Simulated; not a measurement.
# C2H9FSi2: results and run times by method

C2H9FSi2 (SMILES CC([SiH3])[SiH2]F) has 14 atoms, and is taken here as neutral and with spin multiplicity 1. A run at the CCSD(T)/def2-TZVPP level (303 basis functions) needed 17 min, on 4 threads of an Arm Neoverse V1.

Neighbour distances include: Si–F 1.61 Å, Si–C 1.86 to 1.88 Å, C–C 1.54 Å, Si–H 1.48 to 1.49 Å. Single points, computed with an electronic-structure code. Each run used 4 threads of an Arm Neoverse V1.

| Method | Basis | Energy (hartree) | Correlation energy (hartree) | HOMO–LUMO gap (eV) | Dipole (D) | Wall time | Notes |
| --- | --- | --- | --- | --- | --- | --- | --- |
| PBE-D4 | def2-TZVPP (303 functions) | −760.10076 | – | 6.31 | 1.16 | 3.8 s | also forces |
| r²SCAN-D4 | def2-TZVPP (303 functions) | −760.47058 | – | 6.95 | 1.18 | 7.5 s | also forces |
| B3LYP-D4 | def2-TZVPP (303 functions) | −760.68521 | – | 8.05 | 1.20 | 8.0 s | also forces |
| PBE0-D4 | def2-TZVPP (303 functions) | −760.17958 | – | 8.45 | – | 4.7 s |  |
| ωB97X-V | def2-TZVPP (303 functions) | −760.47072 | – | 12.83 | – | 12 s |  |
| B2PLYP | def2-TZVPP (303 functions) | −760.23964 | – | – | – | 8.5 s | 13 frozen orbitals |
| MP2 | def2-QZVPP (581 functions) | −759.39747 | −0.92275 | – | – | 41 s | 13 frozen orbitals |
| CCSD(T) | def2-TZVPP (303 functions) | −759.39574 | −0.94806 | – | – | 17 min | 13 frozen orbitals |

On like hardware and at like settings, r²SCAN-D4/def2-TZVPP took about 2.0 times as long as PBE-D4/def2-TZVPP, and B3LYP-D4/def2-TZVPP about 2.1 times. No ratio to PBE-D4/def2-TZVPP is drawn for the other higher levels, since the runs differ in settings.

The CCSD(T)/def2-TZVPP run was launched with `dft run in.yaml --threads 4 --pin off --events-out ev --progress --plain --max-ram 10444MiB`.

Times are wall-clock times, each measured once on a host shared with other jobs, which makes it rough. The program was a development build of December 2026, and later builds may differ in speed. Unless noted, its times include a search for a lower state from other starts. Results belong to these settings; their convergence is not shown here.
